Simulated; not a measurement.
# How long does r²SCAN take for C6H10FN?

C6H10FN (SMILES C=C(F)C1CCNC1) has 18 atoms, and is taken here as neutral and with spin multiplicity 1. A run at the r²SCAN-D4/def2-SVP level (162 basis functions) needed 2.3 s, on 4 threads of an Arm Neoverse V1. Every run below took under ten seconds.

Neighbour distances include: C–F 1.36 Å, C–N 1.45 Å, C–C 1.32 to 1.55 Å, N–H 1.01 Å. Single points, computed with an electronic-structure code. Each one ran with 4 threads of an Arm Neoverse V1.
- r²SCAN-D4 (def2-SVP, 162 functions; no search from other starts): 2.3 s; energy −388.71302 hartree
- HF (STO-3G, 50 functions): 0.24 s; energy −382.01658 hartree

No cost ratio is given, since the runs differ in settings.

The r²SCAN-D4/def2-SVP run was launched with `dft run input.yaml --threads 4 --pin off --max-ram 7830MiB --events-out events.jsonl --progress --plain --runs-dir runs`.

Each time is the wall time of a single run on a shared host, where other jobs can slow it. The program was a development build of December 2026, and later builds may differ in speed. Unless noted, its times include a search for a lower state from other starts. The results hold for the settings shown, and need not be converged.
